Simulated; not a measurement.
# The cost of calculations on BSiNH5Cl

BSiNH5Cl has 9 atoms, and is taken here as neutral and with spin multiplicity 1. A run at the CCSD(T)/def2-TZVPP level (216 basis functions) finished in 52 s, on 2 threads of an AMD EPYC 9B14.

Neighbour distances include: Si–Cl 2.22 Å, B–Cl 2.18 Å, Si–N 1.69 Å, B–Si 1.94 Å. Single points, run with an electronic-structure code. Each run used 2 threads of an AMD EPYC 9B14.

| Method | Basis | Energy (hartree) | Correlation energy (hartree) | HOMO–LUMO gap (eV) | Dipole (D) | Wall time | Notes |
| --- | --- | --- | --- | --- | --- | --- | --- |
| LDA | def2-TZVPP (216 functions) | −828.99311 | – | 5.02 | – | 1.1 s |  |
| BLYP-D4 | def2-TZVPP (216 functions) | −832.37289 | – | 5.13 | – | 1.9 s |  |
| B97M-V | def2-TZVPP (216 functions) | −832.21253 | – | 5.70 | – | 7.5 s |  |
| r²SCAN-D4 | def2-TZVPP (216 functions) | −832.29946 | – | 5.69 | 3.13 | 4.0 s | also forces |
| HSE06-D4 | def2-TZVPP (216 functions) | −832.01417 | – | 6.45 | – | 2.9 s |  |
| PBE0-D4 | def2-TZVPP (216 functions) | −832.03391 | – | 7.22 | – | 2.6 s |  |
| ωB97X-V | def2-TZVPP (216 functions) | −832.26539 | – | 11.58 | – | 6.5 s |  |
| B2PLYP | def2-TZVPP (216 functions) | −832.07844 | – | – | – | 4.4 s | 12 frozen orbitals |
| MP2 | def2-QZVPP (404 functions) | −831.28905 | −0.69001 | – | – | 15 s | 12 frozen orbitals |
| RPA@PBE | def2-TZVPP (216 functions) | −831.61694 | −1.09331 | – | – | 4.5 s | 12 frozen orbitals |
| CCSD(T) | def2-TZVPP (216 functions) | −831.28774 | −0.71455 | – | – | 52 s | 12 frozen orbitals |

With matching settings and hardware, B2PLYP/def2-TZVPP took about 4.0 times as long as LDA/def2-TZVPP, RPA@PBE/def2-TZVPP about 4.1 times and CCSD(T)/def2-TZVPP about 47 times. No ratio to LDA/def2-TZVPP is drawn for r²SCAN-D4/def2-TZVPP or MP2/def2-QZVPP, since the runs differ in settings.

The CCSD(T)/def2-TZVPP run was launched with `dft run in.yaml --threads 2 --pin off --events-out ev --progress --plain --max-ram 4352MiB`.

Each time is the wall time of a single run on a host shared with other jobs, which makes it rough. The times of the program are those of a development build of December 2026. Unless noted, its times include a search for a lower state from other starts. Results belong to these settings; their convergence is not shown here.
